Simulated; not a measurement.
# What PBE and CCSD(T) cost for C2H6MgO

C2H6MgO has 10 atoms, and is taken here with a charge of +1 and with spin multiplicity 2. A run at the CCSD(T)/cc-pVDZ level (90 basis functions) needed 3.7 min, on 1 thread of an Arm Neoverse V2. Every run below took under five minutes.

Neighbour distances: Mg–O 1.77 Å, Mg–C 2.07 Å, C–O 1.37 Å, C–H 1.09 to 1.10 Å. Single points, computed with an electronic-structure code. Settings: cc-pVDZ (90 functions); unrestricted. Each run used 1 thread of an Arm Neoverse V2.

| Method | Energy (hartree) | Correlation energy (hartree) | Wall time | Notes |
| --- | --- | --- | --- | --- |
| PBE | −354.50553 | – | 63 s |  |
| SVWN5 | −352.56484 | – | 22 s |  |
| HF | −353.43108 | – | 28 s |  |
| B3LYP | −354.84377 | – | 99 s |  |
| CAM-B3LYP | −354.73065 | – | 2.6 min |  |
| PBE0 | −354.52980 | – | 50 s |  |
| MP2 | −353.89549 | −0.46441 | 47 s | 4 frozen orbitals |
| RPA@PBE | −354.24175 | −0.88394 | 79 s | 4 frozen orbitals |
| CCSD(T) | −353.96109 | −0.53001 | 3.7 min | 4 frozen orbitals |

No ratio to PBE is drawn for the higher levels, because of different settings or searches for a lower state. MP2 gives 88 % of the correlation energy of CCSD(T).

The CCSD(T) run was launched with `dft run job.yaml --threads 1 --pin off --max-ram 2610MiB --events-out events.jsonl --progress --plain --runs-dir runs`.

Each time is the wall time of a single run on a host shared with other jobs, which makes it rough. The times of the program are those of a development build of December 2026. Unless noted, its times include a search for a lower state from other starts. The results hold for the settings shown, and need not be converged.
